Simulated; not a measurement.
# C4H5FS2: results and run times by method

C4H5FS2 (SMILES CC(=C=S)SCF) has 12 atoms, and is taken here as neutral and with spin multiplicity 1. A run at the CCSD(T)/def2-SVP level (131 basis functions) took 12 s, on 4 threads of an Intel Xeon Platinum 8488C (Sapphire Rapids). Every run below took under a minute.

Neighbour distances: C–S 1.57 to 1.82 Å, C–F 1.38 Å, C–C 1.33 to 1.50 Å, C–H 1.11 Å. Single points, run with an electronic-structure code. Each one ran with 4 threads of an Intel Xeon Platinum 8488C (Sapphire Rapids).
- MP2 (def2-TZVPP, 309 functions; 15 frozen orbitals): 6.9 s; energy −1050.18672 hartree, correlation energy −1.24610 hartree
- CCSD(T) (def2-SVP, 131 functions; 15 frozen orbitals): 12 s; energy −1049.44010 hartree, correlation energy −1.07631 hartree

No cost ratio is given, since the runs differ in settings.

Another geometry was used too. Neighbour distances: C–S 1.56 to 1.82 Å, C–F 1.36 Å, C–C 1.30 to 1.49 Å, C–H 1.09 Å. Single point, run with an electronic-structure code. Settings: def2-SVP (131 functions); no search from other starts. r²SCAN-D4 took 1.2 s on 4 threads of an Intel Xeon Platinum 8488C (Sapphire Rapids). Result: energy −1050.97659 hartree.

The CCSD(T)/def2-SVP run was launched with `dft run input.yaml --threads 4 --pin off --max-ram 7830MiB --events-out events.jsonl --progress --plain --runs-dir runs`.

Each time is the wall time of a single run on a host shared with other jobs, which makes it rough. The program was a development build of December 2026, and later builds may differ in speed. Unless noted, its times include a search for a lower state from other starts. Results belong to these settings; their convergence is not shown here.
